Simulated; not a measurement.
# How long does HSE06 take for Ga65As64?

The system is a supercell of composition Ga65As64 with a charge of +1 per cell. A run at the HSE06 level (129 atoms, 1×1×1 shifted k mesh) took 6.4 min, on one NVIDIA GB300 GPU and 8 threads of an Arm Neoverse V2. Every run below took under ten minutes.

Cell: 129 atoms, edges of 16.009 Å, angles of 60°, 22.49 Å³ per atom. Single point with forces, populations and analysis of states, computed with an electronic-structure code. Settings: plane waves to 420 eV with PAW; a 1×1×1 shifted k mesh; no spin polarisation; symmetry off. HSE06 took 6.4 min on one NVIDIA GB300 GPU and 8 threads of an Arm Neoverse V2. Result: largest force 0.092 eV/Å.

At one k point in this cell, the results of HSE06 may be off.

Starting cell: 129 atoms, edges of 16.009 Å, angles of 60°, 22.49 Å³ per atom. Its atoms' positions may differ from those above. Relaxation of the atoms, run with an electronic-structure code. Further output: populations. Settings: plane waves to 420 eV with PAW; a 1×1×1 shifted k mesh; no spin polarisation; symmetry off. PBEsol took 66 s on one NVIDIA GB300 GPU and 8 threads of an Arm Neoverse V2. Result: gap 0.96 eV.

The HSE06 run was launched with `dft run in.yaml --threads 8 --pin off --max-ram 118750MiB --runs-dir r --events-out ev --progress --plain --backend cuda --devices 0,`.

Each time is the wall time of a single run on a shared host, where other jobs can slow it. Other jobs may have used the GPU too. The program was a development build of December 2026, and later builds may differ in speed. Gaps lie between the cell's highest filled and lowest empty level on the k mesh. Some runs may not have reached the lowest state. Results belong to these settings; their convergence is not shown here.
